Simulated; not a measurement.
# How long does CCSD(T) take for C2H8ClGeNSi?

C2H8ClGeNSi (SMILES C=C[N]([GeH3])[SiH2]Cl) has 14 atoms, and is taken here as neutral and with spin multiplicity 1. A run at the CCSD(T)/def2-TZVPP level (337 basis functions) needed 17 s, on one NVIDIA H100 GPU and 2 threads of an AMD EPYC 7R13 (Zen 3). Every run below took under a minute.

Neighbour distances include: Ge–N 1.87 Å, Si–Cl 2.06 Å, Si–N 1.72 Å, C–N 1.39 Å. Single points, run with an electronic-structure code. Hardware for each run: one NVIDIA H100 GPU and 2 threads of an AMD EPYC 7R13 (Zen 3).

| Method | Basis | Energy (hartree) | Correlation energy (hartree) | HOMO–LUMO gap (eV) | Dipole (D) | Wall time | Notes |
| --- | --- | --- | --- | --- | --- | --- | --- |
| PBE-D4 | def2-TZVPP (337 functions) | −2961.78017 | – | 4.76 | 1.44 | 7.0 s | also forces |
| r²SCAN-D4 | def2-TZVPP (337 functions) | −2962.46346 | – | 5.21 | 1.48 | 9.0 s | also forces |
| B3LYP-D4 | def2-TZVPP (337 functions) | −2962.71648 | – | 6.33 | 1.50 | 8.0 s | also forces |
| PBE0-D4 | def2-TZVPP (337 functions) | −2961.91656 | – | 6.74 | – | 9.0 s |  |
| ωB97X-V | def2-TZVPP (337 functions) | −2962.26310 | – | 11.05 | – | 9.0 s |  |
| B2PLYP | def2-TZVPP (337 functions) | −2961.86783 | – | – | – | 4.1 s | 22 frozen orbitals |
| MP2 | def2-QZVPP (640 functions) | −2960.28645 | −1.43561 | – | – | 8.0 s | 22 frozen orbitals |
| CCSD(T) | def2-TZVPP (337 functions) | −2959.99449 | −1.21421 | – | – | 17 s | 22 frozen orbitals |

No ratio to PBE-D4/def2-TZVPP is drawn for the higher levels, because of different settings or a GPU on a shared host.

Neighbour distances include: Ge–N 1.87 Å, Si–Cl 2.06 Å, Si–N 1.72 Å, C–N 1.39 Å. Single points, computed with an electronic-structure code. Settings: def2-TZVPP (337 functions). Hardware for each run: 4 threads of an Intel Xeon Platinum 8488C (Sapphire Rapids).

| Method | Energy (hartree) | Correlation energy (hartree) | HOMO–LUMO gap (eV) | Wall time | Notes |
| --- | --- | --- | --- | --- | --- |
| revPBE-D4 | −2962.29047 | – | 4.80 | 2.8 s |  |
| RPA@PBE | −2960.52257 | −1.83327 | – | 8.5 s | 22 frozen orbitals |

With matching settings and hardware, RPA@PBE took about 3.1 times as long as revPBE-D4.

The CCSD(T)/def2-TZVPP run was launched with `dft run in.yaml --threads 2 --pin off --events-out ev --progress --plain --max-ram 32768MiB --backend cuda --devices 0, --max-vram 18GiB`.

Each time is the wall time of a single run on a host shared with other jobs, which makes it rough. Other jobs may have used the GPU too. The times of the program are those of a development build of December 2026. Unless noted, its times include a search for a lower state from other starts. Results belong to these settings; their convergence is not shown here.
